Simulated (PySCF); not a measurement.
C7H7FN2: results and run times by method

C7H7FN2 (SMILES Cn1ccc(CF)c1C#N) has 17 atoms, and is taken here as neutral and with spin multiplicity 1. A run at the B3LYP/def2-SVP level (175 basis functions) took 10 s in PySCF, on 1 thread of an Intel Xeon Platinum 8581C (Emerald Rapids). Every run below took under a minute.

Neighbour distances: C–F 1.37 Å, C–N 1.15 to 1.44 Å, C–C 1.38 to 1.49 Å, C–H 1.07 to 1.10 Å. NMR calculation, computed with PySCF 2.14.0 (with in-house routines). Settings: pcSseg-1 (205 functions); density fitting; continuum solvent, water. WP04 took 29 s on 1 thread of an Intel Xeon Platinum 8581C (Emerald Rapids). Result: mean C shielding 69.5 ppm, mean H shielding 26.67 ppm, HOMO–LUMO gap 4.92 eV.

The geometry is the same as above. Single point, run with PySCF 2.14.0 (with in-house routines). Settings: def2-SVP (175 functions); density fitting; continuum solvent, water. B3LYP took 10 s on 1 thread of an Intel Xeon Platinum 8581C (Emerald Rapids). Result: energy −479.92878 hartree, HOMO–LUMO gap 5.54 eV, dipole 5.22 D.

Each time is the wall time of a single run on a host shared with other jobs, which makes it rough. Results belong to these settings; their convergence is not shown here.
